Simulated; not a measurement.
# What PBE and PBE0 cost for C2H4AuN

C2H4AuN has 8 atoms, and is taken here as neutral and with spin multiplicity 3, which need not be its ground state. A run at the PBE0-D4/def2-TZVP level (157 basis functions) needed 47 s, on 4 threads of an Arm Neoverse V1.

Neighbour distances include: Au–N 2.12 Å, C–N 1.15 Å, C–C 1.45 Å, Au–H 1.58 Å. Single points, computed with an electronic-structure code. Settings: def2-TZVP (157 functions); unrestricted; no search from other starts; core potential. Each run used 4 threads of an Arm Neoverse V1.
- PBE-D4 (started from an earlier run): 9.0 s; energy −268.86449 hartree
- r²SCAN-D4 (started from an earlier run): 25 s; energy −268.96589 hartree
- PBE0-D4: 47 s; energy −268.81964 hartree

No ratio to PBE-D4 is drawn for r²SCAN-D4 or PBE0-D4, because of different settings or a start from an earlier run.

The PBE0-D4 run was launched with `dft run in.yaml --threads 4 --pin off --events-out ev --progress --plain --max-ram 3916MiB`.

Times are wall-clock times, each measured once on a host shared with other jobs, which makes it rough. The program was a development build of December 2026, and later builds may differ in speed. Results belong to these settings; their convergence is not shown here.
